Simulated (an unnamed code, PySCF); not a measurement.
# The cost of calculations on C5H6BCl

C5H6BCl (SMILES C=C(C)C#CBCl) has 13 atoms, and is taken here as neutral and with spin multiplicity 1. A run at the CCSD(T)/def2-SVP level (132 basis functions) took 20 s in the unnamed code, on 4 threads of an Arm Neoverse V1.

Neighbour distances include: B–Cl 1.76 Å, C–C 1.23 to 1.51 Å, B–C 1.50 Å, C–H 1.09 to 1.10 Å. Single points, run with the unnamed code. Each one ran with 4 threads of an Arm Neoverse V1.

| Method | Basis | Energy (hartree) | Correlation energy (hartree) | Wall time | Notes |
| --- | --- | --- | --- | --- | --- |
| MP2 | def2-TZVPP (312 functions) | −678.15677 | −1.07438 | 10 s | 11 frozen orbitals |
| CCSD(T) | def2-SVP (132 functions) | −677.65054 | −0.96215 | 20 s | 11 frozen orbitals |

No cost ratio is given, since the runs differ in settings.

Another geometry was used too. Neighbour distances include: B–Cl 1.71 Å, C–C 1.21 to 1.50 Å, B–C 1.50 Å, C–H 1.08 to 1.09 Å. NMR calculation with field gradients, run with PySCF 2.14.0 (with in-house routines). Settings: pcSseg-1 (156 functions); density fitting; PBE0. Result: mean C shielding 78.6 ppm, mean H shielding 27.58 ppm, HOMO–LUMO gap 5.10 eV.

Neighbour distances include: B–Cl 1.71 Å, C–C 1.21 to 1.50 Å, B–C 1.50 Å, C–H 1.08 to 1.09 Å. Single point, computed with the unnamed code. Settings: def2-SVP (132 functions); no search from other starts. r²SCAN-D4 took 1.7 s on 4 threads of an Arm Neoverse V1. Result: energy −678.68320 hartree.

The CCSD(T)/def2-SVP run was launched with `dft run input.yaml --threads 4 --pin off --max-ram 7830MiB --events-out events.jsonl --progress --plain --runs-dir runs`.

Times are wall-clock times, each measured once on a host shared with other jobs, which makes it rough. The unnamed code was a development build of December 2026, and later builds may differ in speed. Unless noted, its times include a search for a lower state from other starts. The results hold for the settings shown, and need not be converged.
